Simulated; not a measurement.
Timings for C2H9BGaN: HF and r²SCAN

C2H9BGaN has 14 atoms, and is taken here as neutral and with spin multiplicity 1. A run at the r²SCAN-D4/def2-SVP level (133 basis functions) took 2.8 s, on 2 threads of an Intel Xeon Platinum 8259CL (Cascade Lake). Every run below took under ten seconds.

Neighbour distances include: Ga–C 2.24 Å, C–N 1.47 Å, B–C 1.49 Å, N–H 1.02 to 1.03 Å. No bond of normal length joins CH5BGaN and CH4, which come within 2.45 Å. Single points, computed with an electronic-structure code. Each run used 2 threads of an Intel Xeon Platinum 8259CL (Cascade Lake).

Method     Basis                     Energy (hartree)  HOMO–LUMO gap (eV)  Wall time  Notes
r²SCAN-D4  def2-SVP (133 functions)  −2085.56508       2.50                2.8 s      no search from other starts
HF         STO-3G (47 functions)     −2058.91732       –                   1.7 s

No cost ratio is given, since the runs differ in settings.

The r²SCAN-D4/def2-SVP run was launched with:
    dft run input.yaml --threads 2 --pin off --max-ram 5220MiB --events-out events.jsonl --progress --plain --runs-dir runs

Each time is the wall time of a single run on a host shared with other jobs, which makes it rough. The program was a development build of December 2026, and later builds may differ in speed. Unless noted, its times include a search for a lower state from other starts. The results hold for the settings shown, and need not be converged.
